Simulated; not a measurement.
# Timings for Si23C24Sb: PBE and r²SCAN

The system is a supercell of composition Si23C24Sb. A run at the r²SCAN level (48 atoms, 4×3×2 k mesh) finished in 2.4 min, on 4 threads of an AMD EPYC 9R14 (Zen 4). Every run below took under five minutes.

Starting cell: 48 atoms, edges of 6.152, 9.228 and 10.096 Å, angles of 90°, 90° and 120°, 10.34 Å³ per atom. Relaxation of the atoms, computed with an electronic-structure code. Further output: populations and field gradients. Settings: plane waves to 420 eV with PAW; a 4×3×2 k mesh; spin-polarised. PBE took 2.5 min on 4 threads of an AMD EPYC 9R14 (Zen 4). Result: no gap.

Cell: 48 atoms, edges of 6.152, 9.228 and 10.096 Å, angles of 90°, 90° and 120°, 10.34 Å³ per atom. Its atoms' positions may differ from those above. Single point with forces, stress, populations and field gradients, run with an electronic-structure code. Settings: plane waves to 500 eV with PAW; a 4×3×2 k mesh; spin-polarised. r²SCAN took 2.4 min on 4 threads of an AMD EPYC 9R14 (Zen 4). Result: no gap, pressure 4.1 GPa, largest force 0.117 eV/Å.

The r²SCAN run was launched with `dft run input.yaml --threads 4 --pin off --max-ram 10240MiB --backend cpu --events-out ev --progress --plain --runs-dir out`.

Times are wall-clock times, each measured once on a shared host, where other jobs can slow it. The times of the program are those of a development build of December 2026. With spin, its times can include a search for a lower state. Some runs may not have reached the lowest state. The results hold for the settings shown, and need not be converged.
